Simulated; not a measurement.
# How long does CCSD(T) take for Ca2O2?

Ca2O2 has 4 atoms, and is taken here as neutral and with spin multiplicity 5, which need not be its ground state. A run at the CCSD(T)/def2-TZVPP level (134 basis functions) needed 13 s, on 4 threads of an Intel Xeon 6975P-C (Granite Rapids), building on an earlier run. Every run below took under a minute.

Neighbour distances: Ca–Ca 3.86 Å, Ca–O 2.15 to 2.29 Å. Single points, run with an electronic-structure code. Settings: unrestricted; no search from other starts; started from an earlier run. Each run used 4 threads of an Intel Xeon 6975P-C (Granite Rapids).

| Method | Basis | Energy (hartree) | Correlation energy (hartree) | Wall time | Notes |
| --- | --- | --- | --- | --- | --- |
| PBE-D4 | def2-TZVP (134 functions) | −1505.05449 | – | 1.3 s |  |
| B97M-V | def2-TZVP (134 functions) | −1505.24984 | – | 11 s |  |
| r²SCAN-D4 | def2-TZVP (134 functions) | −1505.50180 | – | 5.5 s |  |
| B3LYP-D4 | def2-TZVP (134 functions) | −1505.68107 | – | 3.7 s |  |
| PBE0-D4 | def2-TZVP (134 functions) | −1505.12348 | – | 3.6 s |  |
| ωB97M-V | def2-TZVP (134 functions) | −1505.52693 | – | 12 s |  |
| MP2 | def2-TZVP (134 functions) | −1504.10532 | −0.77057 | 1.4 s | 12 frozen orbitals |
| RPA@PBE | def2-TZVP (134 functions) | −1504.56619 | −1.37567 | 1.9 s | 12 frozen orbitals |
| CCSD(T) | def2-TZVPP (134 functions) | −1504.18676 | −0.85201 | 13 s | 12 frozen orbitals |

No ratio to PBE-D4/def2-TZVP is drawn for the higher levels, because of different settings or a start from an earlier run.

The CCSD(T)/def2-TZVPP run was launched with `dft run in.yaml --threads 4 --pin off --events-out ev --progress --plain --max-ram 3916MiB`.

Times are wall-clock times, each measured once on a shared host, where other jobs can slow it. The program was a development build of December 2026, and later builds may differ in speed. The results hold for the settings shown, and need not be converged.
